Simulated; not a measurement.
# How long does CCSD(T) take for C5H7FN2?

C5H7FN2 (SMILES CCc1c[nH]c(F)n1) has 15 atoms, and is taken here as neutral and with spin multiplicity 1. A run at the CCSD(T)/def2-SVP level (147 basis functions) took 35 s, on 4 threads of an Arm Neoverse V2. Every run below took under a minute.

Neighbour distances include: C–F 1.33 Å, C–N 1.30 to 1.39 Å, C–C 1.39 to 1.53 Å, N–H 1.02 Å. Single points, run with an electronic-structure code. Each one ran with 4 threads of an Arm Neoverse V2.

| Method | Basis | Energy (hartree) | Correlation energy (hartree) | Wall time | Notes |
| --- | --- | --- | --- | --- | --- |
| MP2 | def2-TZVPP (346 functions) | −403.36346 | −1.46631 | 8.4 s | 8 frozen orbitals |
| CCSD(T) | def2-SVP (147 functions) | −402.71124 | −1.27363 | 35 s | 8 frozen orbitals |

No ratio is drawn from the two times, since the runs differ in settings.

Another geometry was used too. Neighbour distances include: C–F 1.32 Å, C–N 1.29 to 1.38 Å, C–C 1.37 to 1.53 Å, N–H 1.01 Å. Single point, computed with an electronic-structure code. Settings: def2-SVP (147 functions); no search from other starts. r²SCAN-D4 took 1.6 s on 4 threads of an Arm Neoverse V2. Result: energy −403.57471 hartree.

The CCSD(T)/def2-SVP run was launched with `dft run input.yaml --threads 4 --pin off --max-ram 7830MiB --events-out events.jsonl --progress --plain --runs-dir runs`.

Times are wall-clock times, each measured once on a shared host, where other jobs can slow it. The times of the program are those of a development build of December 2026. Unless noted, its times include a search for a lower state from other starts. Results belong to these settings; their convergence is not shown here.
